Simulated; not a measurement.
# C4H6N2O: results and run times by method

C4H6N2O (SMILES Nc1c[nH]cc1O) has 13 atoms, and is taken here as neutral and with spin multiplicity 1. A run at the CCSD(T)/def2-SVP level (128 basis functions) finished in 36 s, on 2 threads of an Arm Neoverse V2.

Neighbour distances include: C–O 1.35 Å, C–N 1.37 to 1.43 Å, C–C 1.38 to 1.43 Å, O–H 0.97 Å. Single points, run with an electronic-structure code. Each run used 2 threads of an Arm Neoverse V2.

| Method | Basis | Energy (hartree) | Correlation energy (hartree) | Wall time | Notes |
| --- | --- | --- | --- | --- | --- |
| MP2 | def2-TZVPP (301 functions) | −340.11710 | −1.29188 | 12 s | 7 frozen orbitals |
| CCSD(T) | def2-SVP (128 functions) | −339.55845 | −1.12056 | 36 s | 7 frozen orbitals |

No cost ratio is given, since the runs differ in settings.

Another geometry was used too. Neighbour distances include: C–O 1.37 Å, C–N 1.36 to 1.41 Å, C–C 1.37 to 1.42 Å, O–H 0.96 Å. Single point, computed with an electronic-structure code. Settings: def2-SVP (128 functions); no search from other starts. r²SCAN-D4 took 2.4 s on 2 threads of an Arm Neoverse V2. Result: energy −340.30048 hartree, HOMO–LUMO gap 5.23 eV.

The CCSD(T)/def2-SVP run was launched with `dft run input.yaml --threads 2 --pin off --max-ram 5220MiB --events-out events.jsonl --progress --plain --runs-dir runs`.

Times are wall-clock times, each measured once on a shared host, where other jobs can slow it. The program was a development build of December 2026, and later builds may differ in speed. Unless noted, its times include a search for a lower state from other starts. Results belong to these settings; their convergence is not shown here.
